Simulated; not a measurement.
C5H12Cd: results and run times by method

C5H12Cd has 18 atoms, and is taken here as neutral and with spin multiplicity 1. A run at the RPA@PBE/def2-TZVP level (267 basis functions) needed 4.1 s, on 4 threads of an AMD EPYC 9R45 (Zen 5), building on an earlier run.

Neighbour distances: Cd–C 2.12 to 2.16 Å, C–C 1.53 Å, C–H 1.10 to 1.11 Å. Single points, computed with an electronic-structure code. Settings: no search from other starts. Hardware for each run: 4 threads of an AMD EPYC 9R45 (Zen 5).

Method        Basis                      Energy (hartree)  Correlation energy (hartree)  HOMO–LUMO gap (eV)  Dipole (D)  Wall time  Notes
PBE-D4        def2-TZVP (267 functions)  −365.29853        –                             4.32                0.09        1.8 s      core potential; started from an earlier run; also forces
r²SCAN-D4     def2-TZVP (267 functions)  −365.50221        –                             4.77                –           2.2 s      core potential; started from an earlier run
HF            STO-3G (64 functions)      −5605.64103       –                             15.22               –           0.30 s
CAM-B3LYP-D4  def2-TZVP (267 functions)  −365.42494        –                             7.96                –           2.1 s      core potential; started from an earlier run
PBE0-D4       def2-TZVP (267 functions)  −365.32340        –                             6.00                –           2.2 s      core potential; started from an earlier run
ωB97X-V       def2-TZVP (267 functions)  −365.48412        –                             9.81                –           5.0 s      core potential; started from an earlier run
B2PLYP        def2-TZVP (267 functions)  −365.21680        –                             –                   –           3.7 s      5 frozen orbitals; core potential; started from an earlier run
MP2           def2-TZVP (267 functions)  −364.61011        −1.39606                      –                   –           2.2 s      5 frozen orbitals; core potential; started from an earlier run
RPA@PBE       def2-TZVP (267 functions)  −365.29112        −2.14484                      –                   –           4.1 s      5 frozen orbitals; core potential; started from an earlier run

No ratio to PBE-D4/def2-TZVP is drawn for the higher levels, since the runs differ in settings.

The RPA@PBE/def2-TZVP run was launched with:
    dft run in.yaml --threads 4 --pin off --events-out ev --progress --plain --max-ram 4787MiB

Times are wall-clock times, each measured once on a host shared with other jobs, which makes it rough. The times of the program are those of a development build of December 2026. Results belong to these settings; their convergence is not shown here.
